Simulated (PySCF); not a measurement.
# How long does CAM-B3LYP take for C2GdO4?

C2GdO4 has 7 atoms, and is taken here as neutral and with spin multiplicity 1. A run at the CAM-B3LYP level (115 basis functions) finished in 7.6 s in PySCF, on 2 threads of an Arm Neoverse V2, building on an earlier run. Every run below took under ten seconds.

Neighbour distances: Gd–O 2.19 Å, Gd–C 3.07 Å, C–O 1.20 to 1.32 Å, C–C 1.58 Å. Single points with forces, run with PySCF 2.14.0. Settings: Gd lcecp-0-SVP with ECP54, O def2-SVP, C def2-SVP (115 functions); density fitting; 8 f electrons in the core, outside the multiplicity; started from an earlier run. Each run used 2 threads of an Arm Neoverse V2.

| Method | Energy (hartree) | HOMO–LUMO gap (eV) | Dipole (D) | Wall time |
| --- | --- | --- | --- | --- |
| CAM-B3LYP | −406.66455 | 5.37 | 14.91 | 7.6 s |
| TPSSh | −406.83023 | 2.47 | 14.26 | 7.7 s |

No cost ratio is given, because of a start from an earlier run.

The CAM-B3LYP run was launched with `OMP_NUM_THREADS=2 python run.py`.

Times are wall-clock times, each measured once on a shared host, where other jobs can slow it. The results hold for the settings shown, and need not be converged.
